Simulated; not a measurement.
# The cost of calculations on CuSe5

CuSe5 has 6 atoms, and is taken here with a charge of +1 and with spin multiplicity 3, which need not be its ground state. A run at the PBE0-D4/def2-SVP level (191 basis functions) took 16 s, on 4 threads of an Arm Neoverse V2.

Neighbour distances: Se–Se 2.37 to 2.38 Å, Cu–Se 2.27 Å. Single points, run with an electronic-structure code. Settings: def2-SVP (191 functions); unrestricted; no search from other starts. Each run used 4 threads of an Arm Neoverse V2.

| Method | Energy (hartree) | Wall time | Notes |
| --- | --- | --- | --- |
| PBE-D4 | −13644.44041 | 7.0 s | started from an earlier run |
| r²SCAN-D4 | −13646.42024 | 17 s | started from an earlier run |
| PBE0-D4 | −13644.79144 | 16 s |  |

No ratio to PBE-D4 is drawn for r²SCAN-D4 or PBE0-D4, because of different settings or a start from an earlier run.

The PBE0-D4 run was launched with `dft run in.yaml --threads 4 --pin off --events-out ev --progress --plain --max-ram 4787MiB`.

Times are wall-clock times, each measured once on a host shared with other jobs, which makes it rough. The program was a development build of December 2026, and later builds may differ in speed. Results belong to these settings; their convergence is not shown here.
